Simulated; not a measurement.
# Timings for Ga48N46Se2: r²SCAN and HSE06

The system is a supercell of composition Ga48N46Se2. A run at the HSE06 level (96 atoms, 1×1×1 shifted k mesh) needed 37 s, on one NVIDIA GB200 GPU and 8 threads of an Arm Neoverse V2. Every run below took under a minute.

Cell: 96 atoms, edges of 9.548, 11.025 and 10.371 Å, angles of 90°, 11.37 Å³ per atom. Single points with forces, populations and analysis of states, run with an electronic-structure code. Settings: a 1×1×1 shifted k mesh; no spin polarisation; symmetry off. Each one ran with one NVIDIA GB200 GPU and 8 threads of an Arm Neoverse V2.

| Method | Basis | Gap (eV) | Largest force (eV/Å) | Wall time |
| --- | --- | --- | --- | --- |
| r²SCAN | PAW, 500 eV | 0.95 | 0.079 | 5.6 s |
| HSE06 | PAW, 420 eV | 1.11 | 0.112 | 37 s |

No ratio is drawn from the two times, since the runs differ in settings. At one k point in this cell, the results of HSE06 may be off.

The HSE06 run was launched with `dft run in.yaml --threads 8 --pin off --max-ram 118750MiB --runs-dir r --events-out ev --progress --plain --backend cuda --devices 0, --max-vram 170GiB`.

Each time is the wall time of a single run on a host shared with other jobs, which makes it rough. Other jobs may have used the GPU too. The times of the program are those of a development build of December 2026. Gaps lie between the cell's highest filled and lowest empty level on the k mesh. Results belong to these settings; their convergence is not shown here.
